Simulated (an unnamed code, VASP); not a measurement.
# LiC at 2 levels of theory: results, times and hardware

The system is a crystal of composition LiC. A relaxation of cell and atoms at the r²SCAN level (2 atoms, 6×6×6 k mesh) finished in 5.7 s in the unnamed code, on 1 thread of an Arm Neoverse V1.

Starting cell: 2 atoms, space group Pm-3m, edges of 2.918 Å, angles of 90°, 12.42 Å³ per atom. Relaxation of cell and atoms, computed with the unnamed code. Settings: plane waves to 500 eV with PAW; a 6×6×6 k mesh; no spin polarisation. r²SCAN took 5.7 s on 1 thread of an Arm Neoverse V1. Result: relaxed volume 7.73 Å³/atom, no gap.

Another cell: 2 atoms, space group Pm-3m, edges of 2.462 Å, angles of 90°, 7.47 Å³ per atom. Single point with fields on a grid, computed with VASP 6.6.1. Settings: plane waves to 750 eV with PAW (C, Li_sv); a 9×9×9 k mesh; no spin polarisation; PBEsol with 1 MPI rank on an Intel Xeon Platinum 8375C (Ice Lake). Result: no gap, pressure −0.1 GPa.

The r²SCAN run was launched with `dft run input.yaml --threads 1 --pin off --max-ram 2560MiB --backend cpu --events-out ev --progress --plain --runs-dir out`.

Each time is the wall time of a single run on a host shared with other jobs, which makes it rough. The unnamed code was a development build of December 2026, and later builds may differ in speed. Results belong to these settings; their convergence is not shown here.
